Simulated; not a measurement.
# CH5GeNZn: results and run times by method

CH5GeNZn has 9 atoms, and is taken here as neutral and with spin multiplicity 1. A run at the r²SCAN-D4/def2-SVP level (116 basis functions) needed 1.4 s, on 2 threads of an Intel Xeon 6975P-C (Granite Rapids).

Neighbour distances include: Zn–Ge 2.83 Å, Ge–N 1.94 Å, Zn–N 2.12 Å, C–N 1.25 Å. Single points, computed with an electronic-structure code. Each one ran with 2 threads of an Intel Xeon 6975P-C (Granite Rapids).
- r²SCAN-D4 (def2-SVP, 116 functions; no search from other starts): 1.4 s; energy −3951.54029 hartree, HOMO–LUMO gap 3.39 eV
- HF (STO-3G, 51 functions): 2.0 s; energy −3902.90042 hartree

No ratio is drawn from the two times, since the runs differ in settings.

The r²SCAN-D4/def2-SVP run was launched with `dft run input.yaml --threads 2 --pin off --max-ram 4350MiB --events-out events.jsonl --progress --plain --runs-dir runs`.

Times are wall-clock times, each measured once on a host shared with other jobs, which makes it rough. The times of the program are those of a development build of December 2026. Unless noted, its times include a search for a lower state from other starts. The results hold for the settings shown, and need not be converged.
